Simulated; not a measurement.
# C2H7GaSi: results and run times by method

C2H7GaSi (SMILES C[CH2][Ga+][SiH2-]) has 11 atoms, and is taken here as neutral and with spin multiplicity 1. A run at the r²SCAN-D4/def2-SVP level (113 basis functions) needed 2.5 s, on 2 threads of an Arm Neoverse V1. Every run below took under ten seconds.

Neighbour distances include: Ga–Si 2.45 Å, Ga–C 2.18 Å, C–C 1.54 Å, Si–H 1.53 Å. Single points, run with an electronic-structure code. Hardware for each run: 2 threads of an Arm Neoverse V1.

| Method | Basis | Energy (hartree) | Wall time | Notes |
| --- | --- | --- | --- | --- |
| r²SCAN-D4 | def2-SVP (113 functions) | −2294.22739 | 2.5 s | no search from other starts |
| HF | STO-3G (44 functions) | −2265.23305 | 0.99 s |  |

No ratio is drawn from the two times, since the runs differ in settings.

The r²SCAN-D4/def2-SVP run was launched with `dft run input.yaml --threads 2 --pin off --max-ram 4350MiB --events-out events.jsonl --progress --plain --runs-dir runs`.

Each time is the wall time of a single run on a shared host, where other jobs can slow it. The times of the program are those of a development build of December 2026. Unless noted, its times include a search for a lower state from other starts. The results hold for the settings shown, and need not be converged.
